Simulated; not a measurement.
# Si6Te6 at 3 levels of theory: results, times and hardware

Si6Te6 has 12 atoms, and is taken here as neutral and with spin multiplicity 3, which need not be its ground state. A run at the PBE0-D4/def2-SVP level (264 basis functions) finished in 2.9 min, on 4 threads of an Arm Neoverse V2. Every run below took under five minutes.

Neighbour distances: Si–Te 2.47 to 2.90 Å, Si–Si 2.33 to 2.40 Å. Single points, computed with an electronic-structure code. Settings: def2-SVP (264 functions); unrestricted; no search from other starts; core potential. Hardware for each run: 4 threads of an Arm Neoverse V2.

| Method | Energy (hartree) | Wall time | Notes |
| --- | --- | --- | --- |
| PBE-D4 | −3343.91633 | 87 s | started from an earlier run |
| r²SCAN-D4 | −3345.23052 | 4.0 min | started from an earlier run |
| PBE0-D4 | −3344.13865 | 2.9 min |  |

No ratio to PBE-D4 is drawn for r²SCAN-D4 or PBE0-D4, because of different settings or a start from an earlier run.

The PBE0-D4 run was launched with `dft run in.yaml --threads 4 --pin off --events-out ev --progress --plain --max-ram 6963MiB`.

Each time is the wall time of a single run on a shared host, where other jobs can slow it. The times of the program are those of a development build of December 2026. Results belong to these settings; their convergence is not shown here.
